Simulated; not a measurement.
Timings for GeSi2NH9S: r²SCAN, CCSD(T) and more

GeSi2NH9S (SMILES [SiH3]N(S)[SiH2][GeH3]) has 14 atoms, and is taken here as neutral and with spin multiplicity 1. A run at the CCSD(T)/def2-SVP level (145 basis functions) took 74 s, on 2 threads of an Intel Xeon at 2.5 GHz (Skylake/Cascade Lake). Every run below took under five minutes.

Neighbour distances include: Ge–Si 2.40 Å, N–S 1.75 Å, Si–N 1.76 to 1.77 Å, Ge–H 1.54 to 1.55 Å. Single points, run with an electronic-structure code. Hardware for each run: 2 threads of an Intel Xeon at 2.5 GHz (Skylake/Cascade Lake).

Method   Basis                       Energy (hartree)  Correlation energy (hartree)  Wall time  Notes
MP2      def2-TZVPP (331 functions)  −3111.43520       −0.90511                      49 s       25 frozen orbitals
CCSD(T)  def2-SVP (145 functions)    −3110.68140       −0.83140                      74 s       25 frozen orbitals

No ratio is drawn from the two times, since the runs differ in settings.

Another geometry was used too. Neighbour distances include: Ge–Si 2.32 Å, N–S 1.72 Å, Si–N 1.74 Å, Ge–H 1.50 to 1.51 Å. Single point, computed with an electronic-structure code. Settings: def2-SVP (145 functions); no search from other starts. r²SCAN-D4 took 7.8 s on 2 threads of an Intel Xeon at 2.5 GHz (Skylake/Cascade Lake). Result: energy −3113.61412 hartree, HOMO–LUMO gap 4.84 eV.

The CCSD(T)/def2-SVP run was launched with:
    dft run input.yaml --threads 2 --pin off --max-ram 5220MiB --events-out events.jsonl --progress --plain --runs-dir runs

Each time is the wall time of a single run on a host shared with other jobs, which makes it rough. The program was a development build of December 2026, and later builds may differ in speed. Unless noted, its times include a search for a lower state from other starts. Results belong to these settings; their convergence is not shown here.
